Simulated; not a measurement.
# Timings for BSi3NH9Cl: HF and r²SCAN

BSi3NH9Cl (SMILES [SiH3]BN([SiH3])[SiH2]Cl) has 15 atoms, and is taken here as neutral and with spin multiplicity 1. A run at the r²SCAN-D4/def2-SVP level (145 basis functions) finished in 4.8 s, on 2 threads of an Arm Neoverse V2. Every run below took under ten seconds.

Neighbour distances include: Si–Cl 2.01 Å, Si–N 1.75 to 1.77 Å, B–Si 1.96 Å, B–N 1.41 Å. Single points, computed with an electronic-structure code. Each run used 2 threads of an Arm Neoverse V2.

| Method | Basis | Energy (hartree) | HOMO–LUMO gap (eV) | Wall time | Notes |
| --- | --- | --- | --- | --- | --- |
| r²SCAN-D4 | def2-SVP (145 functions) | −1413.14777 | 5.06 | 4.8 s | no search from other starts |
| HF | STO-3G (55 functions) | −1394.89345 | – | 0.36 s |  |

No ratio is drawn from the two times, since the runs differ in settings.

The r²SCAN-D4/def2-SVP run was launched with `dft run input.yaml --threads 2 --pin off --max-ram 6090MiB --events-out events.jsonl --progress --plain --runs-dir runs`.

Times are wall-clock times, each measured once on a host shared with other jobs, which makes it rough. The program was a development build of December 2026, and later builds may differ in speed. Unless noted, its times include a search for a lower state from other starts. Results belong to these settings; their convergence is not shown here.
